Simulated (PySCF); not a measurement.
# C4H8BN: results and run times by method

C4H8BN (SMILES CC#CB(C)N) has 14 atoms, and is taken here as neutral and with spin multiplicity 1. An NMR calculation at the B3LYP/pcSseg-1 level (142 basis functions) needed 17 s in PySCF, on 1 thread of an Arm Neoverse V1.

Neighbour distances include: C–C 1.22 to 1.45 Å, B–N 1.40 Å, B–C 1.54 to 1.58 Å, N–H 1.01 Å. NMR calculations, computed with PySCF 2.14.0 (with in-house routines). Settings: pcSseg-1 (142 functions); density fitting. Hardware for each run: 1 thread of an Arm Neoverse V1.
- LDA: 15 s; mean C shielding 125.7 ppm, mean H shielding 29.00 ppm, HOMO–LUMO gap 4.94 eV
- PBE: 19 s; mean C shielding 127.3 ppm, mean H shielding 29.38 ppm, HOMO–LUMO gap 4.99 eV
- B3LYP: 17 s; mean C shielding 126.8 ppm, mean H shielding 29.62 ppm, HOMO–LUMO gap 6.71 eV
- LC-ωPBE: 26 s; mean C shielding 133.9 ppm, mean H shielding 29.60 ppm, HOMO–LUMO gap 12.16 eV
- PBE0: 18 s; mean C shielding 131.1 ppm, mean H shielding 29.48 ppm, HOMO–LUMO gap 7.14 eV

On like hardware and at like settings, PBE0 took about as long as PBE. No ratio to PBE is drawn for LC-ωPBE, because of possibly different loads on the hosts.

Times are wall-clock times, each measured once on a host shared with other jobs, which makes it rough. Results belong to these settings; their convergence is not shown here.
